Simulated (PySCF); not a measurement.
# How long does B3LYP take for C6H9ClO?

C6H9ClO (SMILES ClCCCC1=CCO1) has 17 atoms, and is taken here as neutral and with spin multiplicity 1. An NMR calculation at the B3LYP/pcSseg-1 level (188 basis functions) needed 26 s in PySCF, on 1 thread of an Intel Xeon 6975P-C (Granite Rapids).

Neighbour distances: C–Cl 1.79 Å, C–O 1.39 to 1.44 Å, C–C 1.34 to 1.53 Å, C–H 1.07 to 1.09 Å. NMR calculations, run with PySCF 2.14.0 (with in-house routines). Settings: density fitting. Each one ran with 1 thread of an Intel Xeon 6975P-C (Granite Rapids).

| Method | Basis | Mean C shielding (ppm) | Mean H shielding (ppm) | HOMO–LUMO gap (eV) | Wall time | Notes |
| --- | --- | --- | --- | --- | --- | --- |
| B3LYP | pcSseg-1 (188 functions) | 101.0 | 28.12 | 6.60 | 26 s | continuum solvent, benzene; also field gradients and fields on a grid |
| ωB97X-D | def2-SVP (161 functions) | 122.7 | 28.58 | 10.78 | 17 s |  |

No cost ratio is given, since the runs differ in settings.

Times are wall-clock times, each measured once on a host shared with other jobs, which makes it rough. The results hold for the settings shown, and need not be converged.
